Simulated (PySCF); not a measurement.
YN2H4 at 2 levels of theory: results, times and hardware

YN2H4 has 7 atoms, and is taken here with a charge of +1 and with spin multiplicity 1. A run at the TPSSh level (79 basis functions) took 5.4 s in PySCF, on 2 threads of an Arm Neoverse V1, building on an earlier run. Every run below took under ten seconds.

Neighbour distances: Y–N 2.05 Å, Y–H 2.75 Å, N–H 1.02 Å. Single points with forces, computed with PySCF 2.14.0. Settings: Y def2-SVP with ECP28, N def2-SVP, H def2-SVP (79 functions); density fitting; started from an earlier run. Each one ran with 2 threads of an Arm Neoverse V1.

Method  Energy (hartree)  HOMO–LUMO gap (eV)  Wall time
TPSSh   −149.97296        4.02                5.4 s
ωB97X   −149.94196        9.37                4.9 s

No cost ratio is given, because of a start from an earlier run.

The TPSSh run was launched with:
    OMP_NUM_THREADS=2 python run.py

Each time is the wall time of a single run on a shared host, where other jobs can slow it. Results belong to these settings; their convergence is not shown here.
